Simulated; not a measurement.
# What r²SCAN and CCSD(T) cost for C4H4F2O2

C4H4F2O2 (SMILES COC(=O)C(F)=CF) has 12 atoms, and is taken here as neutral and with spin multiplicity 1. A run at the CCSD(T)/def2-SVP level (132 basis functions) took 30 s, on 4 threads of an Arm Neoverse V1. Every run below took under a minute.

Neighbour distances: C–F 1.32 to 1.33 Å, C–O 1.21 to 1.43 Å, C–C 1.34 to 1.49 Å, C–H 1.09 to 1.10 Å. Single points, run with an electronic-structure code. Hardware for each run: 4 threads of an Arm Neoverse V1.

| Method | Basis | Energy (hartree) | Correlation energy (hartree) | Wall time | Notes |
| --- | --- | --- | --- | --- | --- |
| MP2 | def2-TZVPP (304 functions) | −504.16600 | −1.58623 | 7.5 s | 8 frozen orbitals |
| CCSD(T) | def2-SVP (132 functions) | −503.29522 | −1.32351 | 30 s | 8 frozen orbitals |

No cost ratio is given, since the runs differ in settings.

Another geometry was used too. Neighbour distances: C–F 1.33 to 1.34 Å, C–O 1.20 to 1.43 Å, C–C 1.33 to 1.49 Å, C–H 1.08 to 1.09 Å. Single point, run with an electronic-structure code. Settings: def2-SVP (132 functions); no search from other starts. r²SCAN-D4 took 1.6 s on 4 threads of an Arm Neoverse V1. Result: energy −504.30153 hartree.

The CCSD(T)/def2-SVP run was launched with `dft run input.yaml --threads 4 --pin off --max-ram 7830MiB --events-out events.jsonl --progress --plain --runs-dir runs`.

Each time is the wall time of a single run on a host shared with other jobs, which makes it rough. The times of the program are those of a development build of December 2026. Unless noted, its times include a search for a lower state from other starts. The results hold for the settings shown, and need not be converged.
